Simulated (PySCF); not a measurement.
# How long does TPSSh take for C5H5Gd?

C5H5Gd has 11 atoms, and is taken here with a charge of +2 and with spin multiplicity 1. A run at the TPSSh level (128 basis functions) needed 11 s in PySCF, on 2 threads of an Intel Xeon 6975P-C (Granite Rapids), building on an earlier run. Every run below took under a minute.

Neighbour distances: Gd–C 2.53 Å, C–C 1.42 Å, C–H 1.10 Å. Single points with forces, run with PySCF 2.14.0. Settings: Gd lcecp-1-SVP with ECP53, C def2-SVP, H def2-SVP (128 functions); density fitting; 7 f electrons in the core, outside the multiplicity; started from an earlier run. Hardware for each run: 2 threads of an Intel Xeon 6975P-C (Granite Rapids).

| Method | Energy (hartree) | HOMO–LUMO gap (eV) | Wall time |
| --- | --- | --- | --- |
| BP86 | −228.72772 | 3.00 | 9.9 s |
| TPSSh | −228.70700 | 3.85 | 11 s |

No cost ratio is given, because of a start from an earlier run.

The TPSSh run was launched with `OMP_NUM_THREADS=2 python run.py`.

Times are wall-clock times, each measured once on a host shared with other jobs, which makes it rough. Results belong to these settings; their convergence is not shown here.
